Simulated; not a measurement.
# Rb2F3 at 3 levels of theory: results, times and hardware

Rb2F3 has 5 atoms, and is taken here with a charge of −1 and with spin multiplicity 3, which need not be its ground state. A run at the PBE0-D4/def2-TZVPD level (186 basis functions) took 7.0 s, on 4 threads of an Arm Neoverse V2. Every run below took under a minute.

Neighbour distances: Rb–Rb 3.75 Å, Rb–F 2.48 to 2.67 Å. Single points, computed with an electronic-structure code. Settings: def2-TZVPD (186 functions); unrestricted; no search from other starts; core potential. Each one ran with 4 threads of an Arm Neoverse V2.

| Method | Energy (hartree) | Wall time | Notes |
| --- | --- | --- | --- |
| PBE-D4 | −347.68402 | 5.5 s | started from an earlier run |
| r²SCAN-D4 | −347.86754 | 11 s | started from an earlier run |
| PBE0-D4 | −347.66212 | 7.0 s |  |

No ratio to PBE-D4 is drawn for r²SCAN-D4 or PBE0-D4, because of different settings or a start from an earlier run. The highest filled level lies above zero in at least one run, where the extra charge is then held only by the finite basis.

The PBE0-D4 run was launched with `dft run in.yaml --threads 4 --pin off --events-out ev --progress --plain --max-ram 3916MiB`.

Times are wall-clock times, each measured once on a host shared with other jobs, which makes it rough. The times of the program are those of a development build of December 2026. The results hold for the settings shown, and need not be converged.
